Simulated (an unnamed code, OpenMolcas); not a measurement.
# CH4FSn: results and run times by method

CH4FSn (SMILES [CH3][SnH][F]) has 7 atoms, and is taken here as neutral and with spin multiplicity 2. A run at the CCSD(T)/def2-SVP level (74 basis functions) finished in 39 s in the unnamed code, on 1 thread of an Intel Xeon at 2.5 GHz (Skylake/Cascade Lake).

Neighbour distances: Sn–F 1.96 Å, Sn–C 2.17 Å, Sn–H 1.74 Å, C–H 1.10 Å. Single points, computed with the unnamed code. Settings: unrestricted; core potential. Each run used 1 thread of an Intel Xeon at 2.5 GHz (Skylake/Cascade Lake).

| Method | Basis | Energy (hartree) | Correlation energy (hartree) | Dipole (D) | Wall time | Notes |
| --- | --- | --- | --- | --- | --- | --- |
| PBE0 | def2-TZVPD (169 functions) | −354.57153 | – | 3.12 | 25 s | also forces |
| MP2 | def2-TZVPP (168 functions) | −353.79109 | −0.74133 | – | 19 s | 6 frozen orbitals |
| CCSD(T) | def2-SVP (74 functions) | −353.33552 | −0.47292 | – | 39 s | 6 frozen orbitals |

No ratio to PBE0/def2-TZVPD is drawn for MP2/def2-TZVPP or CCSD(T)/def2-SVP, since the runs differ in settings.

Another geometry was used too. Neighbour distances: Sn–F 2.06 Å, Sn–C 2.36 Å, Sn–H 2.01 Å, C–H 1.08 to 1.09 Å. Single points, computed with OpenMolcas 26.06. Settings: core potential. Each run used 1 thread of an Arm Neoverse V1.

| Method | Basis | Energy (hartree) | Dipole (D) | Notes |
| --- | --- | --- | --- | --- |
| HF | def2-SVP (74 functions) | −352.83579 | 4.11 | unrestricted; also forces |
| PBE0 | def2-SVP (74 functions) | −354.36314 | 3.41 | unrestricted; also forces |
| CCSD(T) | def2-SV(P) (62 functions) | −353.27322 | – | 6 frozen orbitals; restricted open-shell |

The CCSD(T)/def2-SVP run was launched with `dft run input.yaml --threads 1 --pin off --max-ram 2610MiB --events-out events.jsonl --progress --plain --runs-dir runs`.

Times are wall-clock times, each measured once on a shared host, where other jobs can slow it. The times of the unnamed code are those of a development build of December 2026. Unless noted, its times include a search for a lower state from other starts. Results belong to these settings; their convergence is not shown here.
